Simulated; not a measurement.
C3H5F2N: results and run times by method

C3H5F2N (SMILES N=CCC(F)F) has 11 atoms, and is taken here as neutral and with spin multiplicity 1. A run at the CCSD(T)/def2-SVP level (109 basis functions) finished in 15 s, on 2 threads of an Intel Xeon at 2.7 GHz. Every run below took under a minute.

Neighbour distances include: C–F 1.36 to 1.37 Å, C–N 1.27 Å, C–C 1.50 to 1.51 Å, N–H 1.03 Å. Single points, computed with an electronic-structure code. Each run used 2 threads of an Intel Xeon at 2.7 GHz.

Method   Basis                       Energy (hartree)  Correlation energy (hartree)  Wall time  Notes
MP2      def2-TZVPP (256 functions)  −371.17240        −1.19054                      8.1 s      6 frozen orbitals
CCSD(T)  def2-SVP (109 functions)    −370.53939        −1.00368                      15 s       6 frozen orbitals

No cost ratio is given, since the runs differ in settings.

Another geometry was used too. Neighbour distances include: C–F 1.35 to 1.36 Å, C–N 1.25 Å, C–C 1.50 to 1.52 Å, N–H 1.02 Å. Single point, run with an electronic-structure code. Settings: def2-SVP (109 functions); no search from other starts. r²SCAN-D4 took 1.6 s on 2 threads of an Intel Xeon at 2.7 GHz. Result: energy −371.27485 hartree.

The CCSD(T)/def2-SVP run was launched with:
    dft run input.yaml --threads 2 --pin off --max-ram 4350MiB --events-out events.jsonl --progress --plain --runs-dir runs

Times are wall-clock times, each measured once on a shared host, where other jobs can slow it. The program was a development build of December 2026, and later builds may differ in speed. Unless noted, its times include a search for a lower state from other starts. The results hold for the settings shown, and need not be converged.
